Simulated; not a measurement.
# CH5F2Si2: results and run times by method

CH5F2Si2 (SMILES C[SiH](F)[SiH+]F) has 10 atoms, and is taken here with a charge of +1 and with spin multiplicity 1. A run at the r²SCAN-D4/def2-SVP level (103 basis functions) needed 2.7 s, on 2 threads of an Intel Xeon Platinum 8375C (Ice Lake).

Neighbour distances include: Si–Si 2.39 Å, Si–F 1.59 to 1.60 Å, Si–C 1.89 Å, Si–H 1.46 Å. Single points, computed with an electronic-structure code. Each one ran with 2 threads of an Intel Xeon Platinum 8375C (Ice Lake).

| Method | Basis | Energy (hartree) | HOMO–LUMO gap (eV) | Wall time | Notes |
| --- | --- | --- | --- | --- | --- |
| r²SCAN-D4 | def2-SVP (103 functions) | −819.03780 | 3.69 | 2.7 s | no search from other starts |
| HF | STO-3G (38 functions) | −807.45093 | – | 0.30 s |  |

No cost ratio is given, since the runs differ in settings.

The r²SCAN-D4/def2-SVP run was launched with `dft run input.yaml --threads 2 --pin off --max-ram 4350MiB --events-out events.jsonl --progress --plain --runs-dir runs`.

Each time is the wall time of a single run on a host shared with other jobs, which makes it rough. The program was a development build of December 2026, and later builds may differ in speed. Unless noted, its times include a search for a lower state from other starts. Results belong to these settings; their convergence is not shown here.
